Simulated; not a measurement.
# Timings for CH5InN2: r²SCANh and B3LYP5

CH5InN2 (SMILES N=[C](N)[InH2]) has 9 atoms, and is taken here as neutral and with spin multiplicity 3, which need not be its ground state. A run at the B3LYP5/def2-mTZVPP level (128 basis functions) needed 4.3 s, on 2 threads of an Arm Neoverse V1.

Neighbour distances: In–C 2.10 Å, C–N 1.23 to 1.31 Å, In–H 1.66 Å, N–H 0.96 to 0.97 Å. The geometry need not be a minimum. Single point with forces, run with an electronic-structure code. Settings: def2-SVP (93 functions); unrestricted; core potential. r²SCANh took 9.0 s on 2 threads of an Arm Neoverse V1. Result: energy −340.42283 hartree, dipole 3.82 D.

Another geometry was used too. Neighbour distances: In–C 2.23 Å, C–N 1.07 to 1.48 Å, In–H 1.57 to 1.83 Å, N–H 0.93 to 1.07 Å. The geometry need not be a minimum. Single point, run with an electronic-structure code. Settings: def2-mTZVPP (128 functions); unrestricted; core potential. B3LYP5 took 4.3 s on 2 threads of an Arm Neoverse V1. Result: energy −340.47111 hartree.

The B3LYP5/def2-mTZVPP run was launched with `dft run in.yaml --threads 2 --pin off --events-out ev --progress --plain --max-ram 4352MiB`.

Each time is the wall time of a single run on a shared host, where other jobs can slow it. The program was a development build of December 2026, and later builds may differ in speed. Unless noted, its times include a search for a lower state from other starts. Results belong to these settings; their convergence is not shown here.
